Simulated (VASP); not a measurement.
How long does r²SCAN take for BeZn4O?

The system is a crystal of composition BeZn4O. A run at the r²SCAN level (12 atoms, 12×12×1 k mesh) took 30 min in VASP, with 1 MPI rank on an AMD EPYC (Zen 5).

Cell: 12 atoms, space group P6_3/mmc, edges of 2.648, 2.648 and 30.121 Å, angles of 90°, 90° and 120°, 15.24 Å³ per atom. Single points with forces and stress, computed with VASP 6.6.1. Settings: a 12×12×1 k mesh; no spin polarisation.

Method  Basis                    Gap (eV)  Pressure (GPa)  Largest force (eV/Å)  Wall time  Hardware
PBE     PAW (Be, O, Zn), 600 eV  none      0.1             0.005                 6.3 min    1 MPI rank, Intel Xeon
r²SCAN  PAW (Be, O, Zn), 660 eV  none      −3.4            0.060                 30 min     1 MPI rank, AMD EPYC (Zen 5)

No cost ratio is given, since the runs differ in hardware and settings. The time of r²SCAN includes a first step with PBE, which took 5.4 min.

Each step of the r²SCAN run was launched with:
    mpirun -np 1 vasp_std > vasp.out

Each time is the wall time of a single run on a shared host, where other jobs can slow it. The results hold for the settings shown, and need not be converged.
